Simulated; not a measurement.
# C30H26S8 at 3 levels of theory: results, times and hardware

C30H26S8 has 64 atoms, and is taken here with a charge of +1 and with spin multiplicity 2. A run at the PBE0-D4/def2-TZVP level (1382 basis functions) finished in 34 s, on one NVIDIA H100 GPU and 4 threads of an AMD EPYC 7R13 (Zen 3).

Neighbour distances: C–S 1.75 to 1.76 Å, C–C 1.39 to 1.50 Å, S–H 1.37 Å, C–H 1.10 to 1.11 Å. Single points, computed with an electronic-structure code. Settings: def2-TZVP (1382 functions); unrestricted; no search from other starts; density fitting. Each run used one NVIDIA H100 GPU and 4 threads of an AMD EPYC 7R13 (Zen 3).
- PBE-D4 (started from an earlier run): 17 s; energy −4341.98984 hartree
- HF (started from an earlier run): 38 s; energy −4331.66366 hartree
- PBE0-D4: 34 s; energy −4342.30541 hartree

No ratio to PBE-D4 is drawn for PBE0-D4, since the runs differ in settings. ⟨S²⟩ of the unrestricted determinant reaches 3.12, against 0.75 for a pure spin state.

The PBE0-D4 run was launched with `dft run in.yaml --threads 4 --pin off --events-out ev --progress --plain --max-ram 46080MiB --backend cuda --devices 0, --max-vram 37GiB`.

Each time is the wall time of a single run on a shared host, where other jobs can slow it. Other jobs may have used the GPU too. The program was a development build of December 2026, and later builds may differ in speed. The results hold for the settings shown, and need not be converged.
